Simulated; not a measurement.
# Ga27SiAs27 at 2 levels of theory: results, times and hardware

The system is a supercell of composition Ga27SiAs27 with a charge of +3 per cell. A run at the HSE06 level (55 atoms, 1×1×1 shifted k mesh) took 2.7 min, on one NVIDIA H100 GPU and 2 threads of an AMD EPYC 7R13 (Zen 3), building on an earlier run. Every run below took under five minutes.

Cell: 55 atoms, edges of 12.017 Å, angles of 60°, 22.31 Å³ per atom. Single points with forces, run with an electronic-structure code. Settings: spin-polarised; total moment held. Each run used one NVIDIA H100 GPU and 2 threads of an AMD EPYC 7R13 (Zen 3).

| Method | Basis | k mesh | Gap (eV) | Largest force (eV/Å) | Net moment (μB) | Wall time | Notes |
| --- | --- | --- | --- | --- | --- | --- | --- |
| r²SCAN | PAW (an earlier set), 500 eV | 2×2×2 shifted | none | 0.132 | 1.00 | 16 s |  |
| HSE06 | PAW (an earlier set), 420 eV | 1×1×1 shifted | – | 0.223 | – | 2.7 min | started from an earlier run; also populations, field gradients and analysis of states |

No ratio is drawn from the two times, since the runs differ in settings. At one k point in this cell, the results of HSE06 may be off.

Times are wall-clock times, each measured once on a shared host, where other jobs can slow it. Other jobs may have used the GPU too. The program was a development build of December 2026, and later builds may differ in speed. With spin, its times can include a search for a lower state. The results hold for the settings shown, and need not be converged.
